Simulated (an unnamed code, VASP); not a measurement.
# The cost of calculations on SiI2

The system is a crystal of composition SiI2. A relaxation of the atoms at the r²SCAN level (3 atoms, 6×6×4 k mesh) took 29 s in the unnamed code, on 2 threads of an Arm Neoverse V1, building on an earlier run.

Starting cell: 3 atoms, space group P-3m1, edges of 4.094, 4.094 and 6.731 Å, angles of 90°, 90° and 60°, 32.57 Å³ per atom. Relaxation of the atoms, computed with the unnamed code. Further output: DOS, Bader charges, populations and fields on a grid. Settings: plane waves to 500 eV with PAW; a 6×6×4 k mesh; no spin polarisation; started from an earlier run. r²SCAN took 29 s on 2 threads of an Arm Neoverse V1. Result: gap 1.70 eV.

Starting cell: 3 atoms, space group P-3m1, edges of 4.207, 4.207 and 7.241 Å, angles of 90°, 90° and 120°, 37.00 Å³ per atom. Relaxation of cell and atoms, computed with VASP 6.6.1. Settings: plane waves to 500 eV with PAW (I, Si); a 6×6×4 k mesh; no spin polarisation; PBE. Result: relaxed volume 39.26 Å³/atom, gap 1.60 eV.

The r²SCAN run was launched with `dft run input.yaml --threads 2 --pin off --max-ram 2560MiB --backend cpu --events-out ev --progress --plain --runs-dir out`.

Each time is the wall time of a single run on a host shared with other jobs, which makes it rough. The times of the unnamed code are those of a development build of December 2026. Gaps are read on the k mesh, which can miss the band edges. Results belong to these settings; their convergence is not shown here.
